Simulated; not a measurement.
# TiWGe4 at 2 levels of theory: results, times and hardware

The system is a crystal of composition TiWGe4. A run at the r²SCAN level (6 atoms, 8×8×8 k mesh) finished in 39 s, on 1 thread of an Intel Xeon 6975P-C (Granite Rapids). Every run below took under five minutes.

Cell: 6 atoms, space group F222, edges of 6.199, 5.047 and 5.016 Å, angles of 76.1°, 52.2° and 51.7°, 15.82 Å³ per atom. Single points with forces and stress, computed with an electronic-structure code. Settings: an 8×8×8 k mesh; no spin polarisation. Hardware for each run: 1 thread of an Intel Xeon 6975P-C (Granite Rapids).

| Method | Basis | Gap (eV) | Pressure (GPa) | Largest force (eV/Å) | Wall time | Notes |
| --- | --- | --- | --- | --- | --- | --- |
| PBE | PAW, 420 eV | none | 0.0 | 0.004 | 2.0 min | also bands on a path, DOS, Bader charges, populations and fields on a grid |
| r²SCAN | PAW, 500 eV | none | −3.5 | 0.115 | 39 s |  |

No cost ratio is given, since the runs differ in settings.

The r²SCAN run was launched with `dft run input.yaml --threads 1 --pin off --max-ram 2560MiB --backend cpu --events-out ev --progress --plain --runs-dir out`.

Each time is the wall time of a single run on a host shared with other jobs, which makes it rough. The program was a development build of December 2026, and later builds may differ in speed. Results belong to these settings; their convergence is not shown here.
